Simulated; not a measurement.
# Timings for C2H3ClFI: BLYP, CCSD(T) and more

C2H3ClFI (SMILES FC(Cl)CI) has 8 atoms, and is taken here as neutral and with spin multiplicity 1. A run at the CCSD(T)/def2-TZVPP level (227 basis functions) finished in 3.4 min, on 4 threads of an Arm Neoverse V2.

Neighbour distances include: C–I 2.14 Å, C–Cl 1.79 Å, C–F 1.35 Å, C–C 1.50 Å. Single points, run with an electronic-structure code. Settings: core potential. Hardware for each run: 4 threads of an Arm Neoverse V2.

| Method | Basis | Energy (hartree) | Correlation energy (hartree) | HOMO–LUMO gap (eV) | Dipole (D) | Wall time | Notes |
| --- | --- | --- | --- | --- | --- | --- | --- |
| BLYP-D4 | def2-TZVPP (227 functions) | −935.76754 | – | 4.25 | – | 1.9 s |  |
| revPBE-D4 | def2-TZVPP (227 functions) | −935.77837 | – | 4.35 | – | 1.9 s |  |
| B97M-V | def2-TZVPP (227 functions) | −935.68672 | – | 4.90 | – | 9.5 s |  |
| r²SCAN-D4 | def2-TZVPP (227 functions) | −935.85675 | – | 4.79 | 1.30 | 4.8 s | also forces |
| HSE06-D4 | def2-TZVPP (227 functions) | −935.51862 | – | 5.64 | – | 3.2 s |  |
| PBE0-D4 | def2-TZVPP (227 functions) | −935.53668 | – | 6.41 | – | 3.0 s |  |
| r²SCANh-D4 | def2-TZVPP (227 functions) | −935.83607 | – | 5.56 | – | 4.9 s |  |
| B2PLYP | def2-TZVPP (227 functions) | −935.43458 | – | – | – | 6.0 s | 12 frozen orbitals |
| MP2 | def2-QZVPP (413 functions) | −934.69510 | −1.51198 | – | – | 17 s | 12 frozen orbitals |
| RPA@PBE | def2-TZVPP (227 functions) | −934.95087 | −1.84717 | – | – | 5.5 s | 12 frozen orbitals |
| CCSD(T) | def2-TZVPP (227 functions) | −934.47946 | −1.31810 | – | – | 3.4 min | 12 frozen orbitals |

At the same numerical settings on the same kind of machine, B2PLYP/def2-TZVPP took about 3.1 times as long as BLYP-D4/def2-TZVPP, RPA@PBE/def2-TZVPP about 2.8 times and CCSD(T)/def2-TZVPP about 100 times. No ratio to BLYP-D4/def2-TZVPP is drawn for r²SCAN-D4/def2-TZVPP or MP2/def2-QZVPP, since the runs differ in settings.

The CCSD(T)/def2-TZVPP run was launched with `dft run in.yaml --threads 4 --pin off --events-out ev --progress --plain --max-ram 10444MiB`.

Each time is the wall time of a single run on a host shared with other jobs, which makes it rough. The program was a development build of December 2026, and later builds may differ in speed. Unless noted, its times include a search for a lower state from other starts. Results belong to these settings; their convergence is not shown here.
